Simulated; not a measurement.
# Timings for KPO3: PBE and r²SCAN

The system is a crystal of composition KPO3. A run at the r²SCAN level (20 atoms, 6×4×2 k mesh) needed 62 s, on 1 thread of an Intel Xeon 6975P-C (Granite Rapids). Every run below took under five minutes.

Cell: 20 atoms, space group Pnma, edges of 4.445, 5.817 and 12.426 Å, angles of 90°, 16.06 Å³ per atom. Single points with forces, stress, populations and field gradients, run with an electronic-structure code. Settings: a 6×4×2 k mesh; no spin polarisation. Each run used 1 thread of an Intel Xeon 6975P-C (Granite Rapids).

| Method | Basis | Gap (eV) | Pressure (GPa) | Largest force (eV/Å) | Wall time | Notes |
| --- | --- | --- | --- | --- | --- | --- |
| PBE | PAW, 420 eV | 5.12 | 4.8 | 0.939 | 30 s |  |
| r²SCAN | PAW, 500 eV | 5.72 | 0.8 | 0.186 | 62 s | also fields on a grid |

No ratio is drawn from the two times, since the runs differ in settings.

The r²SCAN run was launched with `dft run input.yaml --threads 1 --pin off --max-ram 2560MiB --backend cpu --events-out ev --progress --plain --runs-dir out`.

Times are wall-clock times, each measured once on a host shared with other jobs, which makes it rough. The program was a development build of December 2026, and later builds may differ in speed. Gaps are read on the k mesh, which can miss the band edges. The results hold for the settings shown, and need not be converged.
